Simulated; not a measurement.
# What r²SCAN and CCSD(T) cost for C4H10Si2

C4H10Si2 (SMILES C=CC=C([SiH3])[SiH3]) has 16 atoms, and is taken here as neutral and with spin multiplicity 1. A run at the CCSD(T)/def2-SVP level (142 basis functions) finished in 11 s, on 2 threads of an Intel Xeon 6975P-C (Granite Rapids). Every run below took under a minute.

Neighbour distances: Si–C 1.88 Å, C–C 1.34 to 1.46 Å, Si–H 1.49 Å, C–H 1.09 to 1.10 Å. Single points, run with an electronic-structure code. Hardware for each run: 2 threads of an Intel Xeon 6975P-C (Granite Rapids).

| Method | Basis | Energy (hartree) | Correlation energy (hartree) | Wall time | Notes |
| --- | --- | --- | --- | --- | --- |
| MP2 | def2-TZVPP (348 functions) | −736.09386 | −0.89964 | 11 s | 14 frozen orbitals |
| CCSD(T) | def2-SVP (142 functions) | −735.66388 | −0.84543 | 11 s | 14 frozen orbitals |

No cost ratio is given, since the runs differ in settings.

Another geometry was used too. Neighbour distances: Si–C 1.89 Å, C–C 1.33 to 1.44 Å, Si–H 1.46 to 1.47 Å, C–H 1.08 to 1.09 Å. Single point, computed with an electronic-structure code. Settings: def2-SVP (142 functions); no search from other starts. r²SCAN-D4 took 1.6 s on 2 threads of an Intel Xeon 6975P-C (Granite Rapids). Result: energy −736.92234 hartree, HOMO–LUMO gap 4.06 eV.

The CCSD(T)/def2-SVP run was launched with `dft run input.yaml --threads 2 --pin off --max-ram 5220MiB --events-out events.jsonl --progress --plain --runs-dir runs`.

Each time is the wall time of a single run on a shared host, where other jobs can slow it. The times of the program are those of a development build of December 2026. Unless noted, its times include a search for a lower state from other starts. Results belong to these settings; their convergence is not shown here.
